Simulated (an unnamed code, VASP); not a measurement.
Timings for PtSn: PBE, PBE0 and more

The system is a crystal of composition PtSn. A run at the PBE0 level (4 atoms, 4×4×3 k mesh) finished in 39 s in the unnamed code, on 2 threads of an Intel Xeon at 2.7 GHz.

Cell: 4 atoms, space group P6_3/mmc, edges of 4.101, 4.101 and 5.441 Å, angles of 90°, 90° and 120°, 19.81 Å³ per atom. Single points with forces and stress, run with the unnamed code. Settings: no spin polarisation.

Method    Basis        k mesh  Gap (eV)  Pressure (GPa)  Wall time  Hardware
PBE       PAW, 420 eV  6×6×4   none      7.6             1.6 s      1 thread, AMD EPYC 9R45 (Zen 5)
r²SCAN    PAW, 500 eV  6×6×4   none      3.6             11 s       1 thread, Arm Neoverse V1
HF        PAW, 420 eV  4×4×3   none      7.9             85 s       2 threads, Intel Xeon at 2.5 GHz (Skylake/Cascade Lake)
PBE0      PAW, 420 eV  4×4×3   none      2.8             39 s       2 threads, Intel Xeon at 2.7 GHz
r²SCAN0   PAW, 500 eV  4×4×3   none      0.5             25 s       1 × NVIDIA H100 + 2 threads, AMD EPYC 7R13 (Zen 3)
r²SCAN50  PAW, 500 eV  4×4×3   none      −2.6            20 s       1 × NVIDIA H100 + 2 threads, AMD EPYC 7R13 (Zen 3)

No ratio to PBE is drawn for the higher levels, since the runs differ in hardware and settings.

The starting cell is the same as above. Relaxations of cell and atoms, run with the unnamed code. Settings: an 8×8×5 k mesh; no spin polarisation.

Method  Basis        Relaxed volume (Å³/atom)  Gap (eV)  Wall time  Hardware                         Notes
PBE     PAW, 420 eV  20.89                     none      21 s       1 thread, Intel Xeon at 2.3 GHz
r²SCAN  PAW, 500 eV  20.29                     none      34 s       2 threads, Arm Neoverse V2       also fields on a grid

No ratio is drawn from the two times, since the runs differ in hardware and settings.

The cell is the same as at the start above. Single points with forces and stress, computed with VASP 6.6.1. Settings: no spin polarisation.

Method   Basis                   k mesh  Gap (eV)  Pressure (GPa)  Hardware                                                 Notes
PBE      PAW (Pt, Sn_d), 520 eV  6×6×4   none      7.5             1 MPI rank, Intel Xeon 6975P-C (Granite Rapids)          also fields on a grid
r²SCAN   PAW (Pt, Sn_d), 550 eV  6×6×4   none      4.1             1 MPI rank, Intel Xeon Platinum 8488C (Sapphire Rapids)
r²SCANh  PAW (Pt, Sn_d), 440 eV  4×4×3   none      2.9             1 MPI rank, Intel Xeon Platinum 8375C (Ice Lake)

The PBE0 run was launched with:
    dft run input.yaml --threads 2 --pin off --max-ram 5632MiB --backend cpu --events-out ev --progress --plain --runs-dir out

Times are wall-clock times, each measured once on a shared host, where other jobs can slow it. Other jobs may have used the GPU too. The unnamed code was a development build of December 2026, and later builds may differ in speed. Results belong to these settings; their convergence is not shown here.
